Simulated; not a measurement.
# Timings for CH2LiO: PBE, CCSD(T) and more

CH2LiO (SMILES C=O.[Li+]) has 5 atoms, and is taken here with a charge of +1 and with spin multiplicity 1. A run at the CCSD(T)/def2-TZVPPD level (133 basis functions) finished in 3.0 s, on 2 threads of an Intel Xeon 6975P-C (Granite Rapids). Every run below took under ten seconds.

Neighbour distances: C–O 1.21 Å, C–H 1.10 Å. No bond of normal length joins Li and CH2O, which come within 2.67 Å. Single points, computed with an electronic-structure code. Settings: def2-TZVPPD (133 functions). Each run used 2 threads of an Intel Xeon 6975P-C (Granite Rapids).

| Method | Energy (hartree) | Correlation energy (hartree) | HOMO–LUMO gap (eV) | Wall time | Notes |
| --- | --- | --- | --- | --- | --- |
| PBE-D4 | −121.71278 | – | – | 0.45 s |  |
| r²SCAN-D4 | −121.80177 | – | – | 0.90 s |  |
| B3LYP-D4 | −121.87986 | – | – | 0.65 s |  |
| PBE0-D4 | −121.71808 | – | 6.61 | 0.60 s |  |
| ωB97M-V | −121.81954 | – | – | 1.9 s |  |
| CCSD(T) | −121.64395 | −0.45320 | – | 3.0 s | 2 frozen orbitals |

With matching settings and hardware, CCSD(T) took about 1.6 times as long as ωB97M-V.

The CCSD(T) run was launched with `dft run in.yaml --threads 2 --pin off --events-out ev --progress --plain --max-ram 5222MiB`.

Each time is the wall time of a single run on a shared host, where other jobs can slow it. The times of the program are those of a development build of December 2026. Unless noted, its times include a search for a lower state from other starts. The results hold for the settings shown, and need not be converged.
